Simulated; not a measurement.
# CaMgS2 at 2 levels of theory: results, times and hardware

The system is a periodic cell of composition CaMgS2. A run at the HSE06 level (64 atoms, 1×1×1 shifted k mesh) took 31 s, on one NVIDIA GB300 GPU and 8 threads of an Arm Neoverse V2. Every run below took under a minute.

Cell: 64 atoms, space group P1, edges of 10.853 Å, angles of 90°, 19.98 Å³ per atom. Single point with forces, populations and analysis of states, run with an electronic-structure code. Settings: plane waves to 420 eV with PAW; a 1×1×1 shifted k mesh; no spin polarisation; symmetry off. HSE06 took 31 s on one NVIDIA GB300 GPU and 8 threads of an Arm Neoverse V2. Result: gap 4.32 eV, largest force 0.107 eV/Å.

Starting cell: 64 atoms, space group P1, edges of 10.815 Å, angles of 90°, 19.77 Å³ per atom. Relaxation of the atoms and part of the cell, computed with an electronic-structure code. Further output: populations. Settings: plane waves to 420 eV with PAW; a 1×1×1 shifted k mesh; no spin polarisation; symmetry off. PBEsol took 7.4 s on one NVIDIA GB300 GPU and 8 threads of an Arm Neoverse V2. Result: relaxed volume 19.98 Å³/atom, gap 3.12 eV.

The HSE06 run was launched with `dft run in.yaml --threads 8 --pin off --max-ram 118750MiB --runs-dir r --events-out ev --progress --plain --backend cuda --devices 0,`.

Each time is the wall time of a single run on a host shared with other jobs, which makes it rough. Other jobs may have used the GPU too. The times of the program are those of a development build of December 2026. Gaps are read on the k mesh, which can miss the band edges. Results belong to these settings; their convergence is not shown here.
